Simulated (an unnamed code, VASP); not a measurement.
# What r²SCAN cost for Be3P4Te

The system is a crystal of composition Be3P4Te. A relaxation of cell and atoms at the r²SCAN+rVV10 level (8 atoms, 6×6×6 k mesh) took 14 min in VASP, with 1 MPI rank on an Intel Xeon.

Starting cell: 8 atoms, space group Im-3m, edges of 5.298 Å, angles of 109.5°, 14.31 Å³ per atom. Relaxation of cell and atoms, run with VASP 6.6.1. Settings: plane waves to 660 eV with PAW (Be, P, Te); a 6×6×6 k mesh; no spin polarisation. r²SCAN+rVV10 took 14 min with 1 MPI rank on an Intel Xeon. Result: relaxed volume 14.61 Å³/atom, no gap.

The time of r²SCAN+rVV10 includes a first relaxation with PBE, which took 91 s.

Starting cell: 8 atoms, space group I-43m, edges of 6.097 Å, angles of 109.5°, 21.81 Å³ per atom. Relaxation of cell and atoms, run with the unnamed code. Settings: plane waves to 420 eV with PAW; a 4×4×4 k mesh; no spin polarisation; PBEsol. Result: relaxed volume 14.31 Å³/atom, no gap.

Each step of the r²SCAN+rVV10 run was launched with `mpirun -np 1 vasp_std > vasp.out`.

Times are wall-clock times, each measured once on a host shared with other jobs, which makes it rough. The unnamed code was a development build of December 2026. The results hold for the settings shown, and need not be converged.
